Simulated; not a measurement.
# The cost of calculations on Si2H3BrF2

Si2H3BrF2 (SMILES F[SiH](F)[SiH2]Br) has 8 atoms, and is taken here as neutral and with spin multiplicity 1. A run at the CCSD(T)/def2-SVP level (111 basis functions) took 17 s, on 2 threads of an Intel Xeon Platinum 8259CL (Cascade Lake). Every run below took under a minute.

Neighbour distances: Si–Br 2.24 Å, Si–Si 2.34 Å, Si–F 1.62 Å, Si–H 1.48 to 1.49 Å. Single points, run with an electronic-structure code. Each run used 2 threads of an Intel Xeon Platinum 8259CL (Cascade Lake).

| Method | Basis | Energy (hartree) | Correlation energy (hartree) | HOMO–LUMO gap (eV) | Dipole (D) | Wall time | Notes |
| --- | --- | --- | --- | --- | --- | --- | --- |
| PBE0 | def2-TZVPD (250 functions) | −3354.18372 | – | 6.95 | 1.36 | 14 s | also forces |
| MP2 | def2-TZVPP (236 functions) | −3352.21164 | −1.00910 | – | – | 12 s | 21 frozen orbitals |
| CCSD(T) | def2-SVP (111 functions) | −3351.24494 | −0.83600 | – | – | 17 s | 21 frozen orbitals |

No ratio to PBE0/def2-TZVPD is drawn for MP2/def2-TZVPP or CCSD(T)/def2-SVP, since the runs differ in settings.

Another geometry was used too. Neighbour distances: Si–Br 2.22 Å, Si–Si 2.30 Å, Si–F 1.60 Å, Si–H 1.45 to 1.46 Å. Single point, computed with an electronic-structure code. Settings: def2-SVP (111 functions); no search from other starts. r²SCAN-D4 took 2.1 s on 2 threads of an Intel Xeon Platinum 8259CL (Cascade Lake). Result: energy −3353.98491 hartree, HOMO–LUMO gap 5.31 eV.

The CCSD(T)/def2-SVP run was launched with `dft run input.yaml --threads 2 --pin off --max-ram 4350MiB --events-out events.jsonl --progress --plain --runs-dir runs`.

Times are wall-clock times, each measured once on a host shared with other jobs, which makes it rough. The program was a development build of December 2026, and later builds may differ in speed. Unless noted, its times include a search for a lower state from other starts. Results belong to these settings; their convergence is not shown here.
